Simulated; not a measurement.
# What BLYP and CCSD(T) cost for In4S4Cl4

In4S4Cl4 has 12 atoms, and is taken here as neutral and with spin multiplicity 1. A run at the CCSD(T)/def2-SVP level (248 basis functions) took 7.0 s, on one NVIDIA H100 GPU and 2 threads of an AMD EPYC 7R13 (Zen 3), building on an earlier run.

Neighbour distances: In–In 3.41 to 3.42 Å, In–Cl 2.33 Å, In–S 2.56 Å. Single points, run with an electronic-structure code. Settings: no search from other starts; core potential; started from an earlier run. Each run used one NVIDIA H100 GPU and 2 threads of an AMD EPYC 7R13 (Zen 3).

| Method | Basis | Energy (hartree) | Correlation energy (hartree) | HOMO–LUMO gap (eV) | Wall time | Notes |
| --- | --- | --- | --- | --- | --- | --- |
| BLYP-D4 | def2-TZVP (496 functions) | −4194.65937 | – | 3.46 | 3.2 s | density fitting |
| revPBE-D4 | def2-TZVP (496 functions) | −4194.42559 | – | 3.66 | 2.8 s | density fitting |
| r²SCAN-D4 | def2-TZVP (496 functions) | −4194.89746 | – | 4.06 | 6.0 s | density fitting; also forces |
| PBE0-D4 | def2-TZVP (496 functions) | −4193.69580 | – | 5.48 | 5.5 s | density fitting |
| B2PLYP | def2-TZVP (496 functions) | −4192.92955 | – | – | 4.9 s | 56 frozen orbitals; density fitting |
| MP2 | def2-TZVP (496 functions) | −4188.20082 | −2.53749 | – | 4.9 s | 56 frozen orbitals |
| RPA@PBE | def2-TZVP (496 functions) | −4189.29530 | −3.84104 | – | 6.5 s | 56 frozen orbitals |
| CCSD(T) | def2-SVP (248 functions) | −4185.98175 | −1.50944 | – | 7.0 s | 56 frozen orbitals |

No ratio to BLYP-D4/def2-TZVP is drawn for the higher levels, because of different settings or a start from an earlier run.

The CCSD(T)/def2-SVP run was launched with `dft run in.yaml --threads 2 --pin off --events-out ev --progress --plain --max-ram 32768MiB --backend cuda --devices 0, --max-vram 18GiB`.

Times are wall-clock times, each measured once on a shared host, where other jobs can slow it. Other jobs may have used the GPU too. The program was a development build of December 2026, and later builds may differ in speed. Results belong to these settings; their convergence is not shown here.
